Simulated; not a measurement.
# What r²SCAN and CCSD(T) cost for C6H11Al

C6H11Al (SMILES C=C[CH]1CC[CH2][AlH]1) has 18 atoms, and is taken here as neutral and with spin multiplicity 1. A run at the CCSD(T)/def2-SVP level (157 basis functions) took 51 s, on 2 threads of an Intel Xeon at 2.7 GHz. Every run below took under a minute.

Neighbour distances: Al–C 1.97 to 2.00 Å, C–C 1.34 to 1.55 Å, Al–H 1.59 Å, C–H 1.09 to 1.11 Å. Single points, computed with an electronic-structure code. Each run used 2 threads of an Intel Xeon at 2.7 GHz.
- MP2 (def2-TZVPP, 382 functions; 11 frozen orbitals): 21 s; energy −476.66988 hartree, correlation energy −1.08881 hartree
- CCSD(T) (def2-SVP, 157 functions; 11 frozen orbitals): 51 s; energy −476.25128 hartree, correlation energy −1.00568 hartree

No ratio is drawn from the two times, since the runs differ in settings.

Another geometry was used too. Neighbour distances: Al–C 2.00 to 2.02 Å, C–C 1.32 to 1.55 Å, Al–H 1.54 Å, C–H 1.08 to 1.10 Å. Single point, run with an electronic-structure code. Settings: def2-SVP (157 functions); no search from other starts. r²SCAN-D4 took 3.6 s on 2 threads of an Intel Xeon at 2.7 GHz. Result: energy −477.22136 hartree, HOMO–LUMO gap 4.41 eV.

The CCSD(T)/def2-SVP run was launched with `dft run input.yaml --threads 2 --pin off --max-ram 5220MiB --events-out events.jsonl --progress --plain --runs-dir runs`.

Times are wall-clock times, each measured once on a shared host, where other jobs can slow it. The program was a development build of December 2026, and later builds may differ in speed. Unless noted, its times include a search for a lower state from other starts. Results belong to these settings; their convergence is not shown here.
